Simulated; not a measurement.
# Timings for C2H3BrF: r²SCAN, CCSD(T) and more

C2H3BrF (SMILES C[C-](F)Br) has 7 atoms, and is taken here with a charge of −1 and with spin multiplicity 1. A run at the CCSD(T)/def2-SVPD level (128 basis functions) needed 33 s, on 2 threads of an Arm Neoverse V1. Every run below took under a minute.

Neighbour distances: C–Br 2.29 Å, C–F 1.41 Å, C–C 1.52 Å, C–H 1.10 to 1.11 Å. Single points, computed with an electronic-structure code. Hardware for each run: 2 threads of an Arm Neoverse V1.
- PBE0 (def2-TZVPD, 198 functions; also forces): 7.2 s; energy −2751.58129 hartree, HOMO–LUMO gap 4.35 eV
- MP2 (def2-TZVPPD, 222 functions; 12 frozen orbitals): 6.9 s; energy −2750.24355 hartree, correlation energy −0.87799 hartree
- CCSD(T) (def2-SVPD, 128 functions; 12 frozen orbitals): 33 s; energy −2749.63248 hartree, correlation energy −0.78373 hartree

No ratio to PBE0/def2-TZVPD is drawn for MP2/def2-TZVPPD or CCSD(T)/def2-SVPD, since the runs differ in settings.

Another geometry was used too. Neighbour distances: C–Br 2.10 Å, C–F 1.44 Å, C–C 1.53 Å, C–H 1.09 to 1.10 Å. Single point, run with an electronic-structure code. Settings: def2-SVPD (128 functions); no search from other starts. r²SCAN-D4 took 2.6 s on 2 threads of an Arm Neoverse V1. Result: energy −2751.46437 hartree.

The CCSD(T)/def2-SVPD run was launched with `dft run input.yaml --threads 2 --pin off --max-ram 4350MiB --events-out events.jsonl --progress --plain --runs-dir runs`.

Each time is the wall time of a single run on a host shared with other jobs, which makes it rough. The times of the program are those of a development build of December 2026. Unless noted, its times include a search for a lower state from other starts. Results belong to these settings; their convergence is not shown here.
